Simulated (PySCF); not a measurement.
# The cost of calculations on C5H4F4O

C5H4F4O (SMILES CC=C(C(=O)F)C(F)(F)F) has 14 atoms, and is taken here as neutral and with spin multiplicity 1. A TDDFT calculation at the PBE0/def2-SVPD level (247 basis functions) needed 54 s in PySCF, on 1 thread of an Arm Neoverse V2. Every run below took under a minute.

Neighbour distances: C–F 1.34 to 1.37 Å, C–O 1.18 Å, C–C 1.34 to 1.51 Å, C–H 1.08 to 1.09 Å. TDDFT calculations with polarisability, run with PySCF 2.14.0 (with in-house routines). Settings: def2-SVPD (247 functions); density fitting. Each one ran with 1 thread of an Arm Neoverse V2.
- BHandHLYP (3 singlets and 2 triplets; Tamm–Dancoff): 42 s; lowest singlet excitation 5.70 eV, HOMO–LUMO gap 8.76 eV
- PBE0 (6 singlets and 2 triplets): 54 s; lowest singlet excitation 5.12 eV, HOMO–LUMO gap 6.61 eV

No cost ratio is given, since the runs differ in settings.

Each time is the wall time of a single run on a host shared with other jobs, which makes it rough. The results hold for the settings shown, and need not be converged.
